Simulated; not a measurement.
# CH4BS: results and run times by method

CH4BS (SMILES B[CH+]S) has 7 atoms, and is taken here with a charge of +1 and with spin multiplicity 1. A run at the CCSD(T)/def2-TZVPP level (160 basis functions) needed 16 s, on 2 threads of an Arm Neoverse V2. Every run below took under a minute.

Neighbour distances include: C–S 1.63 Å, B–C 1.53 Å, S–H 1.36 Å, C–H 1.10 Å. Single points, computed with an electronic-structure code. Settings: def2-TZVPP (160 functions). Hardware for each run: 2 threads of an Arm Neoverse V2.
- PBE-D4: 1.4 s; energy −462.97463 hartree
- r²SCAN-D4: 3.0 s; energy −463.17190 hartree
- B3LYP-D4: 2.0 s; energy −463.27674 hartree
- PBE0-D4: 1.8 s; energy −463.01640 hartree, HOMO–LUMO gap 6.12 eV
- ωB97M-V: 6.0 s; energy −463.17965 hartree
- CCSD(T) (7 frozen orbitals): 16 s; energy −462.60854 hartree, correlation energy −0.47544 hartree

At the same numerical settings on the same kind of machine, r²SCAN-D4 took about 2.2 times as long as PBE-D4, ωB97M-V about 4.5 times and CCSD(T) about 11 times.

The CCSD(T) run was launched with `dft run in.yaml --threads 2 --pin off --events-out ev --progress --plain --max-ram 4352MiB`.

Each time is the wall time of a single run on a shared host, where other jobs can slow it. The program was a development build of December 2026, and later builds may differ in speed. Unless noted, its times include a search for a lower state from other starts. The results hold for the settings shown, and need not be converged.
